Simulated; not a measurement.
# How long does HSE06 take for BeAl35N35?

The system is a supercell of composition BeAl35N35 with a charge of +1 per cell. A run at the HSE06 level (71 atoms, 1×1×1 shifted k mesh) took 3.9 min, on 8 threads of an Arm Neoverse V1, building on an earlier run. Every run below took under five minutes.

Cell: 71 atoms, edges of 9.389, 9.389 and 10.035 Å, angles of 90°, 90° and 120°, 10.79 Å³ per atom. Single points with forces, run with an electronic-structure code. Settings: a 1×1×1 shifted k mesh; spin-polarised; total moment held. Hardware for each run: 8 threads of an Arm Neoverse V1.

| Method | Basis | Gap (eV) | Largest force (eV/Å) | Net moment (μB) | Wall time | Notes |
| --- | --- | --- | --- | --- | --- | --- |
| PBE | PAW (an earlier set), 420 eV | 1.15 | 0.005 | 1.00 | 9.0 s | started from an earlier run |
| r²SCAN | PAW (an earlier set), 500 eV | 1.62 | 0.180 | 1.00 | 34 s |  |
| HSE06 | PAW (an earlier set), 420 eV | 2.02 | 0.277 | 1.00 | 3.9 min | started from an earlier run; also populations, field gradients and analysis of states |

No ratio to PBE is drawn for r²SCAN or HSE06, since the runs differ in settings. From PBE to HSE06 the gap goes from 1.15 to 2.02 eV.

The HSE06 run was launched with `dft run input.yaml --threads 8 --pin off --max-ram 19783MiB --backend cpu --events-out ev --progress --plain --runs-dir out`.

Each time is the wall time of a single run on a shared host, where other jobs can slow it. The program was a development build of December 2026, and later builds may differ in speed. With spin, its times can include a search for a lower state. Gaps lie between the cell's highest filled and lowest empty level on the k mesh. The 1×1×1 mesh is coarse, and a denser one would cost more. Results belong to these settings; their convergence is not shown here.
